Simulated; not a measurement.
# PNH2O: results and run times by method

PNH2O (SMILES [nH]1o[pH]1) has 5 atoms, and is taken here as neutral and with spin multiplicity 1. A run at the r²SCAN-D4/def2-SVP level (56 basis functions) finished in 1.3 s, on 1 thread of an Arm Neoverse V1. Every run below took under ten seconds.

Neighbour distances include: P–O 1.63 Å, P–N 1.69 Å, N–O 1.45 Å, P–H 1.42 Å. Single points, computed with an electronic-structure code. Each one ran with 1 thread of an Arm Neoverse V1.

| Method | Basis | Energy (hartree) | Wall time | Notes |
| --- | --- | --- | --- | --- |
| r²SCAN-D4 | def2-SVP (56 functions) | −472.12483 | 1.3 s | no search from other starts |
| HF | STO-3G (21 functions) | −465.57350 | 0.12 s |  |

No cost ratio is given, since the runs differ in settings.

The r²SCAN-D4/def2-SVP run was launched with `dft run input.yaml --threads 1 --pin off --max-ram 2610MiB --events-out events.jsonl --progress --plain --runs-dir runs`.

Each time is the wall time of a single run on a host shared with other jobs, which makes it rough. The times of the program are those of a development build of December 2026. Unless noted, its times include a search for a lower state from other starts. Results belong to these settings; their convergence is not shown here.
